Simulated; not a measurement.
# TaNH2OF2 at 11 levels of theory: results, times and hardware

TaNH2OF2 (SMILES [NH2][Ta](=[O])([F])[F]) has 7 atoms, and is taken here as neutral and with spin multiplicity 1. A run at the CCSD(T)/def2-TZVPP level (208 basis functions) took 2.9 min, on 4 threads of an Arm Neoverse V1. Every run below took under five minutes.

Neighbour distances: Ta–F 1.88 Å, Ta–O 1.71 Å, Ta–N 1.96 Å, N–H 1.01 Å. Single points, run with an electronic-structure code. Settings: core potential. Hardware for each run: 4 threads of an Arm Neoverse V1.

| Method | Basis | Energy (hartree) | Correlation energy (hartree) | HOMO–LUMO gap (eV) | Dipole (D) | Wall time | Notes |
| --- | --- | --- | --- | --- | --- | --- | --- |
| LDA | def2-TZVPP (208 functions) | −385.96166 | – | 5.35 | – | 1.1 s |  |
| revPBE-D4 | def2-TZVPP (208 functions) | −388.28148 | – | 5.42 | – | 1.6 s |  |
| B97M-V | def2-TZVPP (208 functions) | −388.20922 | – | 5.99 | – | 8.1 s |  |
| r²SCAN-D4 | def2-TZVPP (208 functions) | −388.20147 | – | 5.92 | 3.62 | 4.4 s | also forces |
| HSE06-D4 | def2-TZVPP (208 functions) | −387.94894 | – | 6.97 | – | 2.4 s |  |
| PBE0-D4 | def2-TZVPP (208 functions) | −387.96394 | – | 7.76 | – | 2.2 s |  |
| ωB97X-V | def2-TZVPP (208 functions) | −388.16300 | – | 12.42 | – | 6.5 s |  |
| PBE-QIDH | def2-TZVPP (208 functions) | −387.83066 | – | – | – | 4.2 s | 4 frozen orbitals |
| MP2 | def2-QZVPP (369 functions) | −387.66790 | −1.50069 | – | – | 13 s | 4 frozen orbitals |
| RPA@PBE | def2-TZVPP (208 functions) | −388.05949 | −1.99762 | – | – | 5.5 s | 4 frozen orbitals |
| CCSD(T) | def2-TZVPP (208 functions) | −387.54817 | −1.39704 | – | – | 2.9 min | 4 frozen orbitals |

On like hardware and at like settings, PBE0-D4/def2-TZVPP took about 2.0 times as long as LDA/def2-TZVPP, PBE-QIDH/def2-TZVPP about 3.8 times and CCSD(T)/def2-TZVPP about 160 times. No ratio to LDA/def2-TZVPP is drawn for r²SCAN-D4/def2-TZVPP, MP2/def2-QZVPP or RPA@PBE/def2-TZVPP, because of different settings or possibly different loads on the hosts.

The CCSD(T)/def2-TZVPP run was launched with `dft run in.yaml --threads 4 --pin off --events-out ev --progress --plain --max-ram 10444MiB`.

Each time is the wall time of a single run on a shared host, where other jobs can slow it. The program was a development build of December 2026, and later builds may differ in speed. Unless noted, its times include a search for a lower state from other starts. Results belong to these settings; their convergence is not shown here.
